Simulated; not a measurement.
# How long does CCSD(T) take for Zn3S3?

Zn3S3 has 6 atoms, and is taken here as neutral and with spin multiplicity 1. A run at the CCSD(T)/def2-SVP level (147 basis functions) finished in 28 s, on 4 threads of an Intel Xeon Platinum 8259CL (Cascade Lake), building on an earlier run. Every run below took under a minute.

Neighbour distances: Zn–Zn 2.42 to 2.82 Å, Zn–S 2.29 Å, S–S 2.12 Å. Single points, computed with an electronic-structure code. Settings: no search from other starts; started from an earlier run. Hardware for each run: 4 threads of an Intel Xeon Platinum 8259CL (Cascade Lake).

| Method | Basis | Energy (hartree) | Correlation energy (hartree) | HOMO–LUMO gap (eV) | Dipole (D) | Wall time | Notes |
| --- | --- | --- | --- | --- | --- | --- | --- |
| LDA | def2-TZVP (255 functions) | −6520.12081 | – | 0.98 | – | 3.8 s |  |
| PBE-D4 | def2-TZVP (255 functions) | −6531.58102 | – | 1.05 | 3.24 | 5.5 s | also forces |
| r²SCAN-D4 | def2-TZVP (255 functions) | −6532.73707 | – | 1.27 | – | 11 s |  |
| BHLYP-D4 | def2-TZVP (255 functions) | −6532.73380 | – | 4.05 | – | 14 s |  |
| PBE0-D4 | def2-TZVP (255 functions) | −6531.70933 | – | 2.60 | – | 13 s |  |
| CCSD(T) | def2-SVP (147 functions) | −6526.18956 | −1.28983 | – | – | 28 s | 42 frozen orbitals |

No ratio to PBE-D4/def2-TZVP is drawn for the higher levels, since the runs differ in settings.

The CCSD(T)/def2-SVP run was launched with `dft run in.yaml --threads 4 --pin off --events-out ev --progress --plain --max-ram 8704MiB`.

Each time is the wall time of a single run on a host shared with other jobs, which makes it rough. The times of the program are those of a development build of December 2026. Results belong to these settings; their convergence is not shown here.
